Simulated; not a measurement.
How long does RPA@PBE take for Cu3Cl4?

Cu3Cl4 has 7 atoms, and is taken here as neutral and with spin multiplicity 2. A run at the RPA@PBE/def2-TZVP level (283 basis functions) took 30 s, on 4 threads of an Arm Neoverse V1, building on an earlier run. Every run below took under five minutes.

Neighbour distances: Cu–Cu 2.54 Å, Cu–Cl 2.25 to 2.42 Å. Single points, computed with an electronic-structure code. Settings: unrestricted; no search from other starts. Hardware for each run: 4 threads of an Arm Neoverse V1.

Method     Basis                      Energy (hartree)  Correlation energy (hartree)  Dipole (D)  Wall time  Notes
LDA        def2-TZVP (283 functions)  −6748.54108       –                             –           7.0 s      started from an earlier run
PBE-D4     def2-TZVP (283 functions)  −6761.26270       –                             0.23        16 s       started from an earlier run; also forces
r²SCAN-D4  def2-TZVP (283 functions)  −6762.58606       –                             –           38 s       started from an earlier run
HF         STO-3G (90 functions)      −6679.91875       –                             –           16 s
PBE0-D4    def2-TZVP (283 functions)  −6761.37732       –                             –           34 s       started from an earlier run
B2PLYP     def2-TZVP (283 functions)  −6761.23944       –                             –           90 s       47 frozen orbitals; started from an earlier run
MP2        def2-TZVP (283 functions)  −6757.09984       −1.97177                      –           48 s       47 frozen orbitals; started from an earlier run
RPA@PBE    def2-TZVP (283 functions)  −6757.74005       −2.89537                      –           30 s       47 frozen orbitals; started from an earlier run

No ratio to PBE-D4/def2-TZVP is drawn for the higher levels, since the runs differ in settings. ⟨S²⟩ of the unrestricted determinant reaches 4.66, against 0.75 for a pure spin state.

The RPA@PBE/def2-TZVP run was launched with:
    dft run in.yaml --threads 4 --pin off --events-out ev --progress --plain --max-ram 4787MiB

Each time is the wall time of a single run on a host shared with other jobs, which makes it rough. The times of the program are those of a development build of December 2026. The results hold for the settings shown, and need not be converged.
